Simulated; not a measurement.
# Timings for Sc4S3: PBE and r²SCAN

The system is a crystal of composition Sc4S3. A run at the r²SCAN level (7 atoms, 8×8×8 k mesh) took 18 s, on 1 thread of an Intel Xeon 6975P-C (Granite Rapids). Every run below took under five minutes.

Cell: 7 atoms, space group I4/mmm, edges of 6.309 Å, angles of 132°, 132° and 70.3°, 19.45 Å³ per atom. Single points with forces and stress, computed with an electronic-structure code. Settings: an 8×8×8 k mesh; no spin polarisation. Each run used 1 thread of an Intel Xeon 6975P-C (Granite Rapids).

| Method | Basis | Gap (eV) | Pressure (GPa) | Largest force (eV/Å) | Wall time | Notes |
| --- | --- | --- | --- | --- | --- | --- |
| PBE | PAW, 420 eV | none | 0.0 | 0.000 | 69 s | also bands on a path, DOS, Bader charges and populations |
| r²SCAN | PAW, 500 eV | none | −0.5 | 0.027 | 18 s |  |

No ratio is drawn from the two times, since the runs differ in settings.

The r²SCAN run was launched with `dft run input.yaml --threads 1 --pin off --max-ram 2560MiB --backend cpu --events-out ev --progress --plain --runs-dir out`.

Times are wall-clock times, each measured once on a host shared with other jobs, which makes it rough. The times of the program are those of a development build of December 2026. The results hold for the settings shown, and need not be converged.
